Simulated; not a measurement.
# How long does BHLYP take for BSiNH5F?

BSiNH5F (SMILES NB[SiH2]F) has 9 atoms, and is taken here as neutral and with spin multiplicity 1. A geometry optimisation at the BHLYP-D4/def2-SVP level (85 basis functions) took 52 s, on 1 thread of an Arm Neoverse V1. Every run below took under a minute.

Neighbour distances include: Si–F 1.63 Å, B–Si 1.96 Å, B–N 1.38 Å, Si–H 1.47 Å. Single points, computed with an electronic-structure code. Hardware for each run: 2 threads of an Arm Neoverse V1.
- r²SCAN-D4 (def2-SVP, 85 functions; no search from other starts): 1.2 s; energy −471.66842 hartree
- HF (STO-3G, 29 functions): 0.10 s; energy −464.71168 hartree

No ratio is drawn from the two times, since the runs differ in settings.

Neighbour distances at the start include: Si–F 1.65 Å, B–Si 2.02 Å, B–N 1.40 Å, Si–H 1.51 Å. Geometry optimisation, run with an electronic-structure code. Settings: def2-SVP (85 functions). BHLYP-D4 took 52 s on 1 thread of an Arm Neoverse V1. Result: energy −471.72005 hartree, dipole 3.83 D.

The BHLYP-D4/def2-SVP run was launched with `dft run input.yaml --threads 1 --pin off --max-ram 2560MiB --backend cpu --events-out ev --progress --plain --runs-dir out`.

Each time is the wall time of a single run on a shared host, where other jobs can slow it. The times of the program are those of a development build of December 2026. Unless noted, its times include a search for a lower state from other starts. Results belong to these settings; their convergence is not shown here.
